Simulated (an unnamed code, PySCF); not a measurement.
# C2H2FNO: results and run times by method

C2H2FNO (SMILES O=C=NCF) has 7 atoms, and is taken here as neutral and with spin multiplicity 1. A run at the CCSD(T)/def2-TZVPP level (183 basis functions) finished in 74 s in the unnamed code, on 2 threads of an Arm Neoverse V1.

Neighbour distances: C–F 1.37 Å, C–O 1.16 Å, C–N 1.20 to 1.41 Å, C–H 1.09 Å. Single points, computed with the unnamed code. Each one ran with 2 threads of an Arm Neoverse V1.

| Method | Basis | Energy (hartree) | Correlation energy (hartree) | HOMO–LUMO gap (eV) | Dipole (D) | Wall time | Notes |
| --- | --- | --- | --- | --- | --- | --- | --- |
| LDA | def2-TZVPP (183 functions) | −305.05166 | – | 5.91 | – | 1.0 s |  |
| BLYP-D4 | def2-TZVPP (183 functions) | −307.31822 | – | 6.01 | – | 1.7 s |  |
| B97M-V | def2-TZVPP (183 functions) | −307.29060 | – | 6.79 | – | 8.5 s |  |
| r²SCAN-D4 | def2-TZVPP (183 functions) | −307.20904 | – | 6.60 | 2.31 | 4.1 s | also forces |
| HSE06-D4 | def2-TZVPP (183 functions) | −307.01795 | – | 7.76 | – | 2.6 s |  |
| LC-ωPBE | def2-TZVPP (183 functions) | −307.16407 | – | 13.70 | – | 2.3 s |  |
| PBE0-D4 | def2-TZVPP (183 functions) | −307.03205 | – | 8.56 | – | 2.3 s |  |
| B2PLYP | def2-TZVPP (183 functions) | −307.15338 | – | – | – | 4.4 s | 5 frozen orbitals |
| MP2 | def2-QZVPP (345 functions) | −306.84690 | −1.05794 | – | – | 15 s | 5 frozen orbitals |
| RPA@PBE | def2-TZVPP (183 functions) | −307.21167 | −1.49676 | – | – | 4.5 s | 5 frozen orbitals |
| CCSD(T) | def2-TZVPP (183 functions) | −306.80402 | −1.02822 | – | – | 74 s | 5 frozen orbitals |

At the same numerical settings on the same kind of machine, B2PLYP/def2-TZVPP took about 4.4 times as long as LDA/def2-TZVPP, RPA@PBE/def2-TZVPP about 4.5 times and CCSD(T)/def2-TZVPP about 74 times. No ratio to LDA/def2-TZVPP is drawn for r²SCAN-D4/def2-TZVPP or MP2/def2-QZVPP, since the runs differ in settings.

Another geometry was used too. Neighbour distances: C–F 1.37 Å, C–O 1.17 Å, C–N 1.21 to 1.42 Å, C–H 1.09 Å. Single point, computed with PySCF 2.14.0. Settings: ANO-R1 (80 functions). G₀W₀@OLYP result: HOMO–LUMO gap 12.72 eV.

The GW gap is that between quasiparticle levels.

The CCSD(T)/def2-TZVPP run was launched with `dft run in.yaml --threads 2 --pin off --events-out ev --progress --plain --max-ram 4352MiB`.

Each time is the wall time of a single run on a shared host, where other jobs can slow it. The times of the unnamed code are those of a development build of December 2026. Unless noted, its times include a search for a lower state from other starts. Results belong to these settings; their convergence is not shown here.
